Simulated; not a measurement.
# The cost of calculations on SnSiH2OCl

SnSiH2OCl (SMILES [SiH][O][SnH][Cl]) has 6 atoms, and is taken here as neutral and with spin multiplicity 2. A run at the r²SCAN-D4/def2-SVP level (86 basis functions) needed 3.6 s, on 2 threads of an Intel Xeon Platinum 8259CL (Cascade Lake). Every run below took under ten seconds.

Neighbour distances include: Sn–Cl 2.38 Å, Sn–O 2.47 Å, Si–O 1.52 Å, Sn–H 1.94 Å. Single points, run with an electronic-structure code. Settings: unrestricted. Each one ran with 2 threads of an Intel Xeon Platinum 8259CL (Cascade Lake).

| Method | Basis | Energy (hartree) | Wall time | Notes |
| --- | --- | --- | --- | --- |
| r²SCAN-D4 | def2-SVP (86 functions) | −1040.10171 | 3.6 s | no search from other starts; core potential |
| HF | STO-3G (52 functions) | −6778.42040 | 6.6 s |  |

No ratio is drawn from the two times, since the runs differ in settings. ⟨S²⟩ of the unrestricted determinant reaches 0.92, against 0.75 for a pure spin state.

The r²SCAN-D4/def2-SVP run was launched with `dft run input.yaml --threads 2 --pin off --max-ram 4350MiB --events-out events.jsonl --progress --plain --runs-dir runs`.

Each time is the wall time of a single run on a shared host, where other jobs can slow it. The program was a development build of December 2026, and later builds may differ in speed. Unless noted, its times include a search for a lower state from other starts. The results hold for the settings shown, and need not be converged.
